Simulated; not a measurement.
CH3SeSi: results and run times by method

CH3SeSi (SMILES C[Si-]=[Se]) has 6 atoms, and is taken here with a charge of −1 and with spin multiplicity 1. A run at the CCSD(T)/def2-SVPD level (109 basis functions) took 9.3 s, on 2 threads of an Arm Neoverse V1. Every run below took under ten seconds.

Neighbour distances: Si–Se 2.22 Å, Si–C 1.97 Å, C–H 1.10 to 1.11 Å. Single points, computed with an electronic-structure code. Each run used 2 threads of an Arm Neoverse V1.

Method   Basis                        Energy (hartree)  Correlation energy (hartree)  HOMO–LUMO gap (eV)  Wall time  Notes
PBE0     def2-TZVPD (164 functions)   −2730.58834       –                             3.33                3.6 s      also forces
MP2      def2-TZVPPD (193 functions)  −2729.02301       −0.56650                      –                   4.2 s      15 frozen orbitals
CCSD(T)  def2-SVPD (109 functions)    −2728.55905       −0.53906                      –                   9.3 s      15 frozen orbitals

No ratio to PBE0/def2-TZVPD is drawn for MP2/def2-TZVPPD or CCSD(T)/def2-SVPD, since the runs differ in settings.

Another geometry was used too. Neighbour distances: Si–Se 2.25 Å, Si–C 1.93 Å, C–H 1.09 Å. Single point, run with an electronic-structure code. Settings: def2-SVPD (109 functions); no search from other starts. r²SCAN-D4 took 1.9 s on 2 threads of an Arm Neoverse V1. Result: energy −2730.55414 hartree.

The CCSD(T)/def2-SVPD run was launched with:
    dft run input.yaml --threads 2 --pin off --max-ram 4350MiB --events-out events.jsonl --progress --plain --runs-dir runs

Times are wall-clock times, each measured once on a host shared with other jobs, which makes it rough. The times of the program are those of a development build of December 2026. Unless noted, its times include a search for a lower state from other starts. The results hold for the settings shown, and need not be converged.
